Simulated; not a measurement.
# BGeNHCl2 at 2 levels of theory: results, times and hardware

BGeNHCl2 (SMILES Cl[B][NH+]=[Ge-][Cl]) has 6 atoms, and is taken here as neutral and with spin multiplicity 2. A run at the r²SCAN-D4/def2-SVP level (101 basis functions) took 3.6 s, on 2 threads of an Intel Xeon Platinum 8259CL (Cascade Lake). Every run below took under ten seconds.

Neighbour distances include: Ge–Cl 2.14 Å, Ge–N 1.93 Å, B–Cl 1.69 Å, B–N 1.39 Å. Single points, run with an electronic-structure code. Settings: unrestricted. Hardware for each run: 2 threads of an Intel Xeon Platinum 8259CL (Cascade Lake).
- r²SCAN-D4 (def2-SVP, 101 functions; no search from other starts): 3.6 s; energy −3076.95671 hartree
- HF (STO-3G, 47 functions): 1.1 s; energy −3039.67608 hartree

No ratio is drawn from the two times, since the runs differ in settings.

The r²SCAN-D4/def2-SVP run was launched with `dft run input.yaml --threads 2 --pin off --max-ram 4350MiB --events-out events.jsonl --progress --plain --runs-dir runs`.

Times are wall-clock times, each measured once on a host shared with other jobs, which makes it rough. The times of the program are those of a development build of December 2026. Unless noted, its times include a search for a lower state from other starts. The results hold for the settings shown, and need not be converged.
